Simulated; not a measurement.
How long does r²SCAN take for C4H7ClOSi2?

C4H7ClOSi2 (SMILES C#CC1(Cl)C[SiH2]O[SiH2]1) has 15 atoms, and is taken here as neutral and with spin multiplicity 1. A run at the r²SCAN-D4/def2-SVP level (159 basis functions) took 2.9 s, on 4 threads of an Arm Neoverse V1. Every run below took under ten seconds.

Neighbour distances include: C–Cl 1.82 Å, Si–O 1.63 to 1.65 Å, Si–C 1.91 to 1.94 Å, C–C 1.20 to 1.53 Å. Single points, computed with an electronic-structure code. Each run used 4 threads of an Arm Neoverse V1.

Method     Basis                     Energy (hartree)  Wall time  Notes
r²SCAN-D4  def2-SVP (159 functions)  −1270.33712       2.9 s      no search from other starts
HF         STO-3G (59 functions)     −1253.31857       0.32 s

No cost ratio is given, since the runs differ in settings.

The r²SCAN-D4/def2-SVP run was launched with:
    dft run input.yaml --threads 4 --pin off --max-ram 7830MiB --events-out events.jsonl --progress --plain --runs-dir runs

Each time is the wall time of a single run on a shared host, where other jobs can slow it. The times of the program are those of a development build of December 2026. Unless noted, its times include a search for a lower state from other starts. The results hold for the settings shown, and need not be converged.
